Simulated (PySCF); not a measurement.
# How long does PBE0 take for C7H2FO3?

C7H2FO3 (SMILES C#Cc1coc(C(=O)[O-])c1F) has 13 atoms, and is taken here with a charge of −1 and with spin multiplicity 1. An NMR calculation at the PBE0/pcSseg-1 level (197 basis functions) took 29 s in PySCF, on 1 thread of an AMD EPYC 7R13 (Zen 3). Every run below took under a minute.

Neighbour distances: C–F 1.34 Å, C–O 1.23 to 1.35 Å, C–C 1.20 to 1.59 Å, C–H 1.05 to 1.07 Å. NMR calculations, computed with PySCF 2.14.0 (with in-house routines). Settings: density fitting. Each one ran with 1 thread of an AMD EPYC 7R13 (Zen 3).

| Method | Basis | Mean C shielding (ppm) | Mean H shielding (ppm) | HOMO–LUMO gap (eV) | Wall time | Notes |
| --- | --- | --- | --- | --- | --- | --- |
| PBE0 | pcSseg-1 (197 functions) | 60.1 | 26.98 | 4.58 | 29 s | also field gradients and a triplet excitation |
| X3LYP | MINI (57 functions) | 127.7 | 24.92 | 2.19 | 11 s | also fields on a grid |

No cost ratio is given, since the runs differ in settings.

Each time is the wall time of a single run on a shared host, where other jobs can slow it. Results belong to these settings; their convergence is not shown here.
